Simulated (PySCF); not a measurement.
# What KT3 and PBE0 cost for C3H6F2

C3H6F2 (SMILES CCC(F)F) has 11 atoms, and is taken here as neutral and with spin multiplicity 1. An NMR calculation at the PBE0/pcSseg-2 level (264 basis functions) needed 46 s in PySCF, on 1 thread of an Arm Neoverse N1.

Neighbour distances: C–F 1.36 Å, C–C 1.50 to 1.52 Å, C–H 1.09 to 1.10 Å. NMR calculations, run with PySCF 2.14.0 (with in-house routines). Settings: pcSseg-2 (264 functions); density fitting. Each one ran with 1 thread of an Arm Neoverse N1.

| Method | Mean C shielding (ppm) | Mean H shielding (ppm) | HOMO–LUMO gap (eV) | Wall time | Notes |
| --- | --- | --- | --- | --- | --- |
| KT3 | 126.4 | 29.56 | 7.68 | 56 s |  |
| B97-2 | 129.0 | 29.60 | 9.80 | 37 s |  |
| PBE0 | 129.5 | 29.50 | 10.05 | 46 s | also field gradients and fields on a grid |
| ωB97X-D | 129.6 | 29.61 | 13.67 | 48 s |  |

At the same numerical settings on the same kind of machine, ωB97X-D took about 0.85 times as long as KT3. A ratio under one can come from fewer iterations or a quieter host. No ratio to KT3 is drawn for PBE0, since the runs differ in settings.

Times are wall-clock times, each measured once on a shared host, where other jobs can slow it. Results belong to these settings; their convergence is not shown here.
